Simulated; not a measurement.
# Sr8Zr8NO23: results and run times by method

The system is a supercell of composition Sr8Zr8NO23. A run at the HSE06 level (40 atoms, 1×1×1 shifted k mesh) took 13 s, on one NVIDIA GB200 GPU and 8 threads of an Arm Neoverse V2. Every run below took under a minute.

Cell: 40 atoms, edges of 8.260 Å, angles of 90°, 14.09 Å³ per atom. Single point with forces, populations and analysis of states, run with an electronic-structure code. Settings: plane waves to 420 eV with PAW; a 1×1×1 shifted k mesh; spin-polarised; symmetry off. HSE06 took 13 s on one NVIDIA GB200 GPU and 8 threads of an Arm Neoverse V2. Result: gap 2.32 eV, largest force 0.396 eV/Å, net moment 1.00 μB.

Starting cell: 40 atoms, edges of 8.260 Å, angles of 90°, 14.09 Å³ per atom. Its atoms' positions may differ from those above. Relaxation of the atoms, computed with an electronic-structure code. Further output: populations. Settings: plane waves to 420 eV with PAW; a 1×1×1 shifted k mesh; spin-polarised; symmetry off. PBEsol took 14 s on one NVIDIA GB200 GPU and 8 threads of an Arm Neoverse V2. Result: gap 0.44 eV, net moment 1.00 μB.

The HSE06 run was launched with `dft run in.yaml --threads 8 --pin off --max-ram 118750MiB --runs-dir r --events-out ev --progress --plain --backend cuda --devices 0, --max-vram 170GiB`.

Times are wall-clock times, each measured once on a host shared with other jobs, which makes it rough. Other jobs may have used the GPU too. The times of the program are those of a development build of December 2026. With spin, its times can include a search for a lower state. Gaps lie between the cell's highest filled and lowest empty level on the k mesh. The 1×1×1 mesh is coarse, and a denser one would cost more. Results belong to these settings; their convergence is not shown here.
